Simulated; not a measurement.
# What PBE and CCSD(T) cost for C2H2F2

C2H2F2 has 6 atoms, and is taken here with a charge of +1 and with spin multiplicity 2. A run at the CCSD(T)/def2-TZVPP level (152 basis functions) finished in 29 s, on 4 threads of an Intel Xeon Platinum 8488C (Sapphire Rapids). Every run below took under a minute.

Neighbour distances: C–F 1.33 Å, C–C 1.32 Å, C–H 1.08 Å. Single points, run with an electronic-structure code. Settings: unrestricted. Each one ran with 4 threads of an Intel Xeon Platinum 8488C (Sapphire Rapids).

| Method | Basis | Energy (hartree) | Correlation energy (hartree) | Wall time | Notes |
| --- | --- | --- | --- | --- | --- |
| PBE-D4 | def2-TZVPP (152 functions) | −276.51783 | – | 0.75 s |  |
| r²SCAN-D4 | def2-TZVPP (152 functions) | −276.67212 | – | 1.3 s |  |
| B3LYP-D4 | def2-TZVPP (152 functions) | −276.80184 | – | 1.0 s |  |
| PBE0-D4 | def2-TZVPP (152 functions) | −276.51378 | – | 0.95 s |  |
| ωB97M-V | def2-TZVPP (152 functions) | −276.71575 | – | 2.3 s |  |
| B2PLYP | def2-TZVPP (152 functions) | −276.62043 | – | 1.5 s | 4 frozen orbitals |
| MP2 | def2-QZVPP (288 functions) | −276.34891 | −0.83175 | 4.4 s | 4 frozen orbitals |
| CCSD(T) | def2-TZVPP (152 functions) | −276.31951 | −0.81434 | 29 s | 4 frozen orbitals |

No ratio to PBE-D4/def2-TZVPP is drawn for the higher levels, because of different settings or searches for a lower state.

The CCSD(T)/def2-TZVPP run was launched with `dft run in.yaml --threads 4 --pin off --events-out ev --progress --plain --max-ram 10444MiB`.

Each time is the wall time of a single run on a shared host, where other jobs can slow it. The times of the program are those of a development build of December 2026. Unless noted, its times include a search for a lower state from other starts. The results hold for the settings shown, and need not be converged.
